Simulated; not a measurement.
# How long does r²SCAN take for InS?

The system is a crystal of composition InS. A run at the r²SCAN level (8 atoms, 2×6×4 k mesh) finished in 16 s, on 4 threads of an Intel Xeon Platinum 8488C (Sapphire Rapids). Every run below took under five minutes.

Cell: 8 atoms, space group Pnma, edges of 9.218, 3.777 and 5.282 Å, angles of 90°, 22.98 Å³ per atom. Single points with bands on a path and Wannier functions, run with an electronic-structure code. Settings: a 2×6×4 k mesh; no spin polarisation. Each run used 4 threads of an Intel Xeon Platinum 8488C (Sapphire Rapids).
- PBE (plane waves to 420 eV with PAW; also fields on a grid): 9.4 s; no gap
- r²SCAN (plane waves to 500 eV with PAW): 16 s; no gap

No ratio is drawn from the two times, since the runs differ in settings.

Starting cell: 8 atoms, space group Pnma, edges of 11.319, 3.938 and 4.643 Å, angles of 90°, 25.86 Å³ per atom. Relaxation of cell and atoms, computed with an electronic-structure code. Settings: plane waves to 500 eV with PAW; a 2×5×4 k mesh; no spin polarisation. r²SCAN took 3.4 min on 1 thread of an Intel Xeon Platinum 8488C (Sapphire Rapids). Result: relaxed volume 23.44 Å³/atom, no gap.

The r²SCAN (single point) run was launched with `dft run input.yaml --threads 4 --pin off --max-ram 5529MiB --backend cpu --events-out ev --progress --plain --runs-dir out`.

Times are wall-clock times, each measured once on a shared host, where other jobs can slow it. The times of the program are those of a development build of December 2026. The results hold for the settings shown, and need not be converged.
